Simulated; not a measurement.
# What r²SCAN and CCSD(T) cost for C2H8GeO2Si

C2H8GeO2Si (SMILES C[O][GeH]([SiH3])[CH]=O) has 14 atoms, and is taken here as neutral and with spin multiplicity 1. A run at the CCSD(T)/def2-SVP level (146 basis functions) finished in 2.0 min, on 2 threads of an Intel Xeon at 2.5 GHz (Skylake/Cascade Lake).

Neighbour distances include: Ge–Si 2.41 Å, Ge–O 1.80 Å, Ge–C 2.01 Å, C–O 1.20 to 1.41 Å. Single points, computed with an electronic-structure code. Each run used 2 threads of an Intel Xeon at 2.5 GHz (Skylake/Cascade Lake).
- MP2 (def2-TZVPP, 326 functions; 18 frozen orbitals): 57 s; energy −2595.68489 hartree, correlation energy −1.17749 hartree
- CCSD(T) (def2-SVP, 146 functions; 18 frozen orbitals): 2.0 min; energy −2594.91268 hartree, correlation energy −1.04936 hartree

No cost ratio is given, since the runs differ in settings.

Another geometry was used too. Neighbour distances include: Ge–Si 2.38 Å, Ge–O 1.79 Å, Ge–C 2.01 Å, C–O 1.20 to 1.41 Å. Single point, computed with an electronic-structure code. Settings: def2-SVP (146 functions); no search from other starts. r²SCAN-D4 took 7.8 s on 2 threads of an Intel Xeon at 2.5 GHz (Skylake/Cascade Lake). Result: energy −2597.25764 hartree, HOMO–LUMO gap 3.45 eV.

The CCSD(T)/def2-SVP run was launched with `dft run input.yaml --threads 2 --pin off --max-ram 5220MiB --events-out events.jsonl --progress --plain --runs-dir runs`.

Times are wall-clock times, each measured once on a shared host, where other jobs can slow it. The program was a development build of December 2026, and later builds may differ in speed. Unless noted, its times include a search for a lower state from other starts. Results belong to these settings; their convergence is not shown here.
